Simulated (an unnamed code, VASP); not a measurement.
# GaAl2Sb3 at 5 levels of theory: results, times and hardware

The system is a crystal of composition GaAl2Sb3. A run at the HSE06 level (6 atoms, 6×6×2 k mesh) took 87 s in the unnamed code, on 4 threads of an Arm Neoverse V1.

Cell: 6 atoms, space group P3m1, edges of 4.361, 4.361 and 10.661 Å, angles of 90°, 90° and 120°, 29.26 Å³ per atom. Single points with forces and stress, computed with the unnamed code. Settings: no spin polarisation.
- PBE (plane waves to 420 eV with PAW; 12×12×4 mesh; also bands on a path and fields on a grid): 7.0 s on 4 threads of an AMD EPYC 9R45 (Zen 5); gap 0.51 eV, pressure 1.4 GPa, largest force 0.051 eV/Å
- PBEsol (plane waves to 420 eV with PAW; 6×6×2 mesh): 3.3 s on 4 threads of an Arm Neoverse V1; gap 0.45 eV, pressure −0.5 GPa, largest force 0.014 eV/Å
- r²SCAN (plane waves to 500 eV with PAW; 6×6×2 mesh): 5.5 s on 2 threads of an Intel Xeon 6975P-C (Granite Rapids); gap 0.87 eV, pressure 0.0 GPa, largest force 0.002 eV/Å
- HSE06 (plane waves to 420 eV with PAW; 6×6×2 mesh): 87 s on 4 threads of an Arm Neoverse V1; gap 1.20 eV, pressure −0.1 GPa, largest force 0.025 eV/Å
- PBE0 (plane waves to 420 eV with PAW; 6×6×2 mesh; also bands on a path and fields on a grid): 81 s on 4 threads of an AMD EPYC 9R45 (Zen 5); gap 1.79 eV, pressure −0.2 GPa, largest force 0.018 eV/Å

No ratio to PBE is drawn for r²SCAN, HSE06 or PBE0, since the runs differ in hardware or settings. From PBEsol to HSE06 the gap goes from 0.45 to 1.20 eV.

Starting cell: 6 atoms, space group P3m1, edges of 4.401, 4.401 and 10.755 Å, angles of 90°, 90° and 120°, 30.07 Å³ per atom. Relaxation of cell and atoms, computed with VASP 6.6.1. Settings: plane waves to 550 eV with PAW (Al, Ga_d, Sb); a 6×6×2 k mesh; no spin polarisation. r²SCAN result: relaxed volume 29.34 Å³/atom, gap 0.84 eV.

The HSE06 run was launched with `dft run input.yaml --threads 4 --pin off --max-ram 4608MiB --backend cpu --events-out ev --progress --plain --runs-dir out`.

Each time is the wall time of a single run on a host shared with other jobs, which makes it rough. The unnamed code was a development build of December 2026, and later builds may differ in speed. Gaps are read on the k mesh, which can miss the band edges. The results hold for the settings shown, and need not be converged.
